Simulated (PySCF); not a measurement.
# Timings for C5H10OSi: CAM-B3LYP and PBE0

C5H10OSi (SMILES COC=CC1C[SiH2]1) has 17 atoms, and is taken here as neutral and with spin multiplicity 1. An NMR calculation at the PBE0/pcSseg-1 level (176 basis functions) took 16 s in PySCF, on 1 thread of an Arm Neoverse V2. Every run below took under a minute.

Neighbour distances include: Si–C 1.86 to 1.88 Å, C–O 1.35 to 1.40 Å, C–C 1.34 to 1.54 Å, Si–H 1.48 to 1.49 Å. NMR calculations, computed with PySCF 2.14.0 (with in-house routines). Settings: pcSseg-1 (176 functions); density fitting. Each run used 1 thread of an Arm Neoverse V2.

| Method | Mean C shielding (ppm) | Mean H shielding (ppm) | HOMO–LUMO gap (eV) | Wall time | Notes |
| --- | --- | --- | --- | --- | --- |
| CAM-B3LYP | 115.9 | 28.45 | 8.21 | 21 s |  |
| PBE0 | 119.0 | 28.20 | 5.96 | 16 s | continuum solvent, water |

No ratio is drawn from the two times, since the runs differ in settings.

Times are wall-clock times, each measured once on a host shared with other jobs, which makes it rough. Results belong to these settings; their convergence is not shown here.
